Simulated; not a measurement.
# What PBE and r²SCAN cost for Li3Mg

The system is a crystal of composition Li3Mg. A run at the r²SCAN level (4 atoms, 12×8×6 k mesh) finished in 96 s, on 1 thread of an Arm Neoverse N1.

Cell: 4 atoms, space group Pmm2, edges of 3.051, 5.055 and 5.277 Å, angles of 90°, 20.35 Å³ per atom. Single points with forces and stress, run with an electronic-structure code. Settings: no spin polarisation.
- PBE (plane waves to 420 eV with PAW; 6×4×4 mesh): 3.9 s on 2 threads of an AMD EPYC (Zen 3); no gap, pressure 0.1 GPa, largest force 0.031 eV/Å
- PBEsol (plane waves to 420 eV with PAW; 14×8×8 mesh; also analysis of states): 4.2 min on 1 thread of an Arm Neoverse N1; no gap, pressure −0.1 GPa, largest force 0.037 eV/Å
- r²SCAN (plane waves to 500 eV with PAW; 12×8×6 mesh; also Bader charges and fields on a grid): 96 s on 1 thread of an Arm Neoverse N1; no gap, pressure 0.4 GPa, largest force 0.035 eV/Å

No ratio to PBE is drawn for r²SCAN, since the runs differ in hardware and settings.

The r²SCAN run was launched with `dft run input.yaml --threads 1 --pin off --max-ram 2560MiB --backend cpu --events-out ev --progress --plain --runs-dir out`.

Each time is the wall time of a single run on a host shared with other jobs, which makes it rough. The times of the program are those of a development build of December 2026. Results belong to these settings; their convergence is not shown here.
